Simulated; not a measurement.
# CH7AlCaGe: results and run times by method

CH7AlCaGe has 11 atoms, and is taken here as neutral and with spin multiplicity 1. A run at the r²SCAN-D4/def2-SVP level (123 basis functions) took 3.3 s, on 2 threads of an Arm Neoverse V2. Every run below took under ten seconds.

Neighbour distances include: Ca–Ge 2.80 Å, Al–Ge 2.43 Å, Ca–Al 3.10 Å, Ca–C 2.93 Å. Single points, computed with an electronic-structure code. Each one ran with 2 threads of an Arm Neoverse V2.

| Method | Basis | Energy (hartree) | Wall time | Notes |
| --- | --- | --- | --- | --- |
| r²SCAN-D4 | def2-SVP (123 functions) | −3038.72090 | 3.3 s | no search from other starts |
| HF | STO-3G (52 functions) | −3002.01681 | 0.28 s |  |

No ratio is drawn from the two times, since the runs differ in settings.

The r²SCAN-D4/def2-SVP run was launched with `dft run input.yaml --threads 2 --pin off --max-ram 4350MiB --events-out events.jsonl --progress --plain --runs-dir runs`.

Each time is the wall time of a single run on a host shared with other jobs, which makes it rough. The times of the program are those of a development build of December 2026. Unless noted, its times include a search for a lower state from other starts. The results hold for the settings shown, and need not be converged.
